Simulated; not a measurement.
# Timings for C6H15N: PBE, B3LYP and more

C6H15N has 22 atoms, and is taken here with a charge of +1 and with spin multiplicity 2. A run at the B3LYP-D4/def2-TZVPP level (427 basis functions) needed 12 s, on 8 threads of an AMD EPYC 7R43 (Zen 3). Every run below took under a minute.

Neighbour distances: C–N 1.44 Å, C–C 1.51 to 1.53 Å, C–H 1.09 to 1.10 Å. Single points, run with an electronic-structure code. Settings: def2-TZVPP (427 functions); unrestricted. Each run used 8 threads of an AMD EPYC 7R43 (Zen 3).
- LDA: 3.4 s; energy −289.53546 hartree
- PBE-D4: 5.8 s; energy −291.86015 hartree
- r²SCAN-D4: 11 s; energy −292.07964 hartree
- B3LYP-D4: 12 s; energy −292.29270 hartree
- PBE0-D4: 12 s; energy −291.90895 hartree
- ωB97M-V: 24 s; energy −292.08315 hartree

No ratio to PBE-D4 is drawn for the higher levels, because of searches for a lower state.

The B3LYP-D4 run was launched with `dft run input.yaml --threads 8 --pin off --max-ram 22528MiB --backend cpu --events-out ev --progress --plain --runs-dir out`.

Times are wall-clock times, each measured once on a host shared with other jobs, which makes it rough. The times of the program are those of a development build of December 2026. Unless noted, its times include a search for a lower state from other starts. The results hold for the settings shown, and need not be converged.
